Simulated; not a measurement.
# The cost of calculations on C5H4OS2

C5H4OS2 (SMILES S=c1ccoc(S)c1) has 12 atoms, and is taken here as neutral and with spin multiplicity 1. A run at the r²SCAN-D4/def2-SVP level (140 basis functions) needed 1.7 s, on 4 threads of an Arm Neoverse V2.

Neighbour distances include: C–S 1.65 to 1.76 Å, C–O 1.35 Å, C–C 1.34 to 1.44 Å, S–H 1.33 Å. Single points, computed with an electronic-structure code. Hardware for each run: 4 threads of an Arm Neoverse V2.
- r²SCAN-D4 (def2-SVP, 140 functions; no search from other starts): 1.7 s; energy −1063.86667 hartree
- HF (STO-3G, 52 functions): 0.18 s; energy −1049.47041 hartree

No ratio is drawn from the two times, since the runs differ in settings.

The r²SCAN-D4/def2-SVP run was launched with `dft run input.yaml --threads 4 --pin off --max-ram 7830MiB --events-out events.jsonl --progress --plain --runs-dir runs`.

Each time is the wall time of a single run on a host shared with other jobs, which makes it rough. The times of the program are those of a development build of December 2026. Unless noted, its times include a search for a lower state from other starts. Results belong to these settings; their convergence is not shown here.
